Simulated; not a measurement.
# C2H9Si2 at 2 levels of theory: results, times and hardware

C2H9Si2 (SMILES CC[SiH+][SiH3]) has 13 atoms, and is taken here with a charge of +1 and with spin multiplicity 1. A run at the r²SCAN-D4/def2-SVP level (109 basis functions) needed 1.7 s, on 2 threads of an AMD EPYC 7R43 (Zen 3). Every run below took under ten seconds.

Neighbour distances include: Si–Si 2.38 Å, Si–C 1.90 Å, C–C 1.54 Å, Si–H 1.46 to 1.47 Å. Single points, run with an electronic-structure code. Each one ran with 2 threads of an AMD EPYC 7R43 (Zen 3).
- r²SCAN-D4 (def2-SVP, 109 functions; no search from other starts): 1.7 s; energy −659.94695 hartree
- HF (STO-3G, 37 functions): 0.20 s; energy −651.08832 hartree

No ratio is drawn from the two times, since the runs differ in settings.

The r²SCAN-D4/def2-SVP run was launched with `dft run input.yaml --threads 2 --pin off --max-ram 4350MiB --events-out events.jsonl --progress --plain --runs-dir runs`.

Each time is the wall time of a single run on a shared host, where other jobs can slow it. The program was a development build of December 2026, and later builds may differ in speed. Unless noted, its times include a search for a lower state from other starts. Results belong to these settings; their convergence is not shown here.
